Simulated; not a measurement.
CHFOSn at 2 levels of theory: results, times and hardware

CHFOSn has 5 atoms, and is taken here as neutral and with spin multiplicity 3, which need not be its ground state. A run at the PBE0/def2-TZVPD level (182 basis functions) needed 12 s, on 1 thread of an Intel Xeon Platinum 8375C (Ice Lake).

Neighbour distances: Sn–F 1.99 Å, Sn–C 2.69 Å, C–O 1.13 Å, Sn–H 1.81 Å. Single point, run with an electronic-structure code. Settings: def2-TZVPD (182 functions); unrestricted; core potential. PBE0 took 12 s on 1 thread of an Intel Xeon Platinum 8375C (Ice Lake). Result: energy −427.85570 hartree.

Another geometry was used too. Neighbour distances: Sn–F 2.07 Å, Sn–C 2.48 Å, C–O 1.13 Å, Sn–H 2.12 Å. Single point, computed with an electronic-structure code. Settings: def2-SVP (73 functions); unrestricted; no search from other starts; core potential. r²SCAN-D4 took 2.5 s on 1 thread of an Intel Xeon Platinum 8375C (Ice Lake). Result: energy −427.74573 hartree.

The PBE0/def2-TZVPD run was launched with:
    dft run input.yaml --threads 1 --pin off --max-ram 2610MiB --events-out events.jsonl --progress --plain --runs-dir runs

Each time is the wall time of a single run on a shared host, where other jobs can slow it. The times of the program are those of a development build of December 2026. Unless noted, its times include a search for a lower state from other starts. The results hold for the settings shown, and need not be converged.
